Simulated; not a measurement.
# Timings for C4H4N2S2: r²SCAN, CCSD(T) and more

C4H4N2S2 (SMILES c1nc2c([nH]1)SSC2) has 12 atoms, and is taken here as neutral and with spin multiplicity 1. A run at the CCSD(T)/def2-SVP level (140 basis functions) needed 19 s, on 4 threads of an Arm Neoverse V2.

Neighbour distances include: S–S 2.14 Å, C–S 1.75 to 1.84 Å, C–N 1.31 to 1.37 Å, C–C 1.37 to 1.49 Å. Single points, computed with an electronic-structure code. Each run used 4 threads of an Arm Neoverse V2.
- MP2 (def2-TZVPP, 326 functions; 16 frozen orbitals): 7.5 s; energy −1059.22905 hartree, correlation energy −1.37690 hartree
- CCSD(T) (def2-SVP, 140 functions; 16 frozen orbitals): 19 s; energy −1058.46946 hartree, correlation energy −1.19519 hartree

No ratio is drawn from the two times, since the runs differ in settings.

Another geometry was used too. Neighbour distances include: S–S 2.11 Å, C–S 1.74 to 1.84 Å, C–N 1.30 to 1.36 Å, C–C 1.37 to 1.48 Å. Single point, run with an electronic-structure code. Settings: def2-SVP (140 functions); no search from other starts. r²SCAN-D4 took 1.6 s on 4 threads of an Arm Neoverse V2. Result: energy −1060.06067 hartree.

The CCSD(T)/def2-SVP run was launched with `dft run input.yaml --threads 4 --pin off --max-ram 7830MiB --events-out events.jsonl --progress --plain --runs-dir runs`.

Times are wall-clock times, each measured once on a shared host, where other jobs can slow it. The times of the program are those of a development build of December 2026. Unless noted, its times include a search for a lower state from other starts. The results hold for the settings shown, and need not be converged.
